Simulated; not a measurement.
# What r²SCAN and CCSD(T) cost for GeSiH4OCl

GeSiH4OCl (SMILES [SiH3][O][GeH][Cl]) has 8 atoms, and is taken here as neutral and with spin multiplicity 2. A run at the CCSD(T)/def2-SVP level (102 basis functions) took 16 s, on 2 threads of an Intel Xeon 6975P-C (Granite Rapids).

Neighbour distances include: Ge–Cl 2.23 Å, Ge–O 1.81 Å, Si–O 1.70 Å, Ge–H 1.59 Å. Single points, run with an electronic-structure code. Settings: unrestricted. Each run used 2 threads of an Intel Xeon 6975P-C (Granite Rapids).
- MP2 (def2-TZVPP, 219 functions; 20 frozen orbitals): 5.4 s; energy −2901.91121 hartree, correlation energy −0.78078 hartree
- CCSD(T) (def2-SVP, 102 functions; 20 frozen orbitals): 16 s; energy −2901.17989 hartree, correlation energy −0.67813 hartree

No cost ratio is given, since the runs differ in settings.

Another geometry was used too. Neighbour distances include: Ge–Cl 2.16 Å, Ge–O 1.78 Å, Si–O 1.62 Å, Ge–H 1.65 Å. Single point, run with an electronic-structure code. Settings: def2-SVP (102 functions); unrestricted; no search from other starts. r²SCAN-D4 took 1.9 s on 2 threads of an Intel Xeon 6975P-C (Granite Rapids). Result: energy −2903.71935 hartree.

The CCSD(T)/def2-SVP run was launched with `dft run input.yaml --threads 2 --pin off --max-ram 4350MiB --events-out events.jsonl --progress --plain --runs-dir runs`.

Times are wall-clock times, each measured once on a shared host, where other jobs can slow it. The times of the program are those of a development build of December 2026. Unless noted, its times include a search for a lower state from other starts. The results hold for the settings shown, and need not be converged.
